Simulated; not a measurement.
# What HF and r²SCAN cost for C8H5Cl

C8H5Cl (SMILES C#CC=C1C=CC(Cl)=C1) has 14 atoms, and is taken here as neutral and with spin multiplicity 1. A run at the r²SCAN-D4/def2-SVP level (155 basis functions) took 1.9 s, on 4 threads of an Arm Neoverse V1. Every run below took under ten seconds.

Neighbour distances: C–Cl 1.71 Å, C–C 1.20 to 1.46 Å, C–H 1.05 to 1.08 Å. Single points, run with an electronic-structure code. Each run used 4 threads of an Arm Neoverse V1.
- r²SCAN-D4 (def2-SVP, 155 functions; no search from other starts): 1.9 s; energy −767.36106 hartree
- HF (STO-3G, 54 functions): 0.22 s; energy −756.55086 hartree

No ratio is drawn from the two times, since the runs differ in settings.

The r²SCAN-D4/def2-SVP run was launched with `dft run input.yaml --threads 4 --pin off --max-ram 7830MiB --events-out events.jsonl --progress --plain --runs-dir runs`.

Each time is the wall time of a single run on a shared host, where other jobs can slow it. The program was a development build of December 2026, and later builds may differ in speed. Unless noted, its times include a search for a lower state from other starts. Results belong to these settings; their convergence is not shown here.
